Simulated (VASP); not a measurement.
# CsZn4As3 at 2 levels of theory: results, times and hardware

The system is a periodic cell of composition CsZn4As3. A run at the r²SCAN level (8 atoms, 5×5×2 shifted k mesh) needed 12 min in VASP, with 1 MPI rank on an AMD EPYC (Zen 5).

Cell: 8 atoms, space group P1, edges of 4.284, 4.295 and 11.567 Å, angles of 100.9°, 101.3° and 60.1°, 22.48 Å³ per atom. Single points with forces and stress, computed with VASP 6.6.1. Settings: a 5×5×2 shifted k mesh; no spin polarisation. Hardware for each run: 1 MPI rank on an AMD EPYC (Zen 5).
- LDA (plane waves to 500 eV with PAW (As, Cs_sv, Zn)): 2.9 min; gap 0.55 eV, pressure −1.4 GPa, largest force 2.818 eV/Å
- r²SCAN (plane waves to 550 eV with PAW (As, Cs_sv, Zn)): 12 min; gap 0.93 eV, pressure 2.2 GPa, largest force 3.221 eV/Å

No cost ratio is given, since the runs differ in settings. The forces show that the atoms are well away from equilibrium. The time of r²SCAN includes a first step with PBE, which took 4.0 min.

Each step of the r²SCAN run was launched with `mpirun -np 1 vasp_std > vasp.out`.

Times are wall-clock times, each measured once on a shared host, where other jobs can slow it. Gaps are read on the k mesh, which can miss the band edges. Results belong to these settings; their convergence is not shown here.
